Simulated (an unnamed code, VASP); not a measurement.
# Ti8Si16: results and run times by method

The system is a slab of composition Ti8Si16. A relaxation of the atoms at the r²SCAN+rVV10 level (24 atoms, 8×8×1 k mesh) took 4.4 min in the unnamed code, on 4 threads of an AMD EPYC 9R45 (Zen 5).

Starting cell: 24 atoms, edges of 4.749, 4.749 and 28.894 Å, angles of 90°, 90° and 119.6°. Relaxation of the atoms, computed with the unnamed code. Settings: plane waves to 500 eV with PAW (an earlier set); an 8×8×1 k mesh; no spin polarisation. r²SCAN+rVV10 took 4.4 min on 4 threads of an AMD EPYC 9R45 (Zen 5). Result: no gap.

Another structure of this composition: 24 atoms, edges of 5.865, 5.865 and 22.288 Å, angles of 90°, 90° and 87.9°. Single point with forces and stress, computed with VASP 6.6.1. Settings: plane waves to 400 eV with PAW (Si, Ti_sv); an 8×8×1 k mesh; no spin polarisation; PBE-D3(BJ). Result: no gap, largest force 0.011 eV/Å.

The r²SCAN+rVV10 run was launched with `dft run input.yaml --threads 4 --pin off --max-ram 12288MiB --backend cpu --events-out ev --progress --plain --runs-dir out`.

Each time is the wall time of a single run on a host shared with other jobs, which makes it rough. The unnamed code was a development build of December 2026, and later builds may differ in speed. Results belong to these settings; their convergence is not shown here.
